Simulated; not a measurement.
# The cost of calculations on C5H5NO

C5H5NO has 12 atoms, and is taken here with a charge of −1 and with spin multiplicity 2. A run at the B2GP-PLYP/def2-TZVPP level (287 basis functions) finished in 2.1 min, on 4 threads of an Intel Xeon. Every run below took under five minutes.

Neighbour distances include: C–O 1.35 Å, C–N 1.32 to 1.33 Å, C–C 1.38 to 1.39 Å, O–H 0.96 Å. Single point, run with an electronic-structure code. Settings: def2-TZVP (247 functions); unrestricted. ωB97M-V took 48 s on 4 threads of an Intel Xeon. Result: energy −323.47267 hartree.

Another geometry was used too. Neighbour distances include: C–O 1.41 Å, C–N 1.43 to 1.44 Å, C–C 1.34 to 1.54 Å, O–H 0.82 Å. The geometry need not be a minimum. Single point with forces, computed with an electronic-structure code. Settings: def2-TZVPP (287 functions); unrestricted. B2GP-PLYP (7 frozen orbitals) took 2.1 min on 4 threads of an Intel Xeon. Result: energy −323.13580 hartree.

The B2GP-PLYP/def2-TZVPP run was launched with `dft run in.yaml --threads 4 --pin off --events-out ev --progress --plain --max-ram 10444MiB`.

Each time is the wall time of a single run on a host shared with other jobs, which makes it rough. The times of the program are those of a development build of December 2026. Unless noted, its times include a search for a lower state from other starts. Results belong to these settings; their convergence is not shown here.
